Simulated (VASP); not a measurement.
The cost of calculations on La2VO4

The system is a crystal of composition La2VO4. A run at the r²SCAN level (7 atoms, 7×7×7 k mesh) took 13 min in VASP, with 1 MPI rank on an AMD EPYC (Zen 5).

Cell: 7 atoms, space group I4/mmm, edges of 3.825, 3.825 and 6.837 Å, angles of 73.8°, 73.8° and 90°, 13.13 Å³ per atom. Single point with forces and stress, run with VASP 6.6.1. Settings: plane waves to 660 eV with PAW (La, O, V_sv); a 7×7×7 k mesh; no spin polarisation. r²SCAN took 13 min with 1 MPI rank on an AMD EPYC (Zen 5). Result: no gap, pressure 3.0 GPa, largest force 2.060 eV/Å.

The forces show that the atoms are well away from equilibrium. The time of r²SCAN includes a first step with PBE, which took 3.4 min.

Another cell: 7 atoms, space group I4/mmm, edges of 3.835, 3.835 and 6.695 Å, angles of 73.4°, 73.4° and 90°, 12.86 Å³ per atom. Single point with forces and stress, computed with VASP 6.6.1. Settings: plane waves to 600 eV with PAW (La, O, V_sv); a 9×9×9 k mesh; no spin polarisation. PBE took 3.8 min with 1 MPI rank on an Intel Xeon (Emerald Rapids). Result: no gap, pressure 8.5 GPa, largest force 0.765 eV/Å.

The forces show that the atoms are well away from equilibrium.

Each step of the r²SCAN run was launched with:
    mpirun -np 1 vasp_std > vasp.out

Each time is the wall time of a single run on a shared host, where other jobs can slow it. The results hold for the settings shown, and need not be converged.
